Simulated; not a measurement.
# The cost of calculations on InSi17N24

The system is a supercell of composition InSi17N24 with a charge of +1 per cell. A run at the HSE06 level (42 atoms, 1×1×1 shifted k mesh) finished in 1.8 min, on 7 threads of an Arm Neoverse V2. Every run below took under five minutes.

Starting cell: 42 atoms, edges of 7.625, 7.625 and 8.731 Å, angles of 90°, 90° and 120°, 10.47 Å³ per atom. Relaxation of the atoms, computed with an electronic-structure code. Further output: populations. Settings: plane waves to 420 eV with PAW; a 1×1×1 shifted k mesh; spin-polarised; symmetry off. PBEsol took 31 s on 7 threads of an Arm Neoverse V2. Result: gap 0.21 eV.

Cell: 42 atoms, edges of 7.625, 7.625 and 8.731 Å, angles of 90°, 90° and 120°, 10.47 Å³ per atom. Its atoms' positions may differ from those above. Single point with forces, populations and analysis of states, computed with an electronic-structure code. Settings: plane waves to 420 eV with PAW; a 1×1×1 shifted k mesh; spin-polarised; symmetry off. HSE06 took 1.8 min on 7 threads of an Arm Neoverse V2. Result: gap 0.75 eV, largest force 0.934 eV/Å.

At one k point in this cell, the results of HSE06 may be off. The forces show that the atoms are well away from equilibrium.

The HSE06 run was launched with `dft run in.yaml --threads 7 --pin off --max-ram 13300MiB --runs-dir r --events-out ev --progress --plain`.

Times are wall-clock times, each measured once on a host shared with other jobs, which makes it rough. The times of the program are those of a development build of December 2026. With spin, its times can include a search for a lower state. Gaps lie between the cell's highest filled and lowest empty level on the k mesh. The 1×1×1 mesh is coarse, and a denser one would cost more. Some runs may not have reached the lowest state. The results hold for the settings shown, and need not be converged.
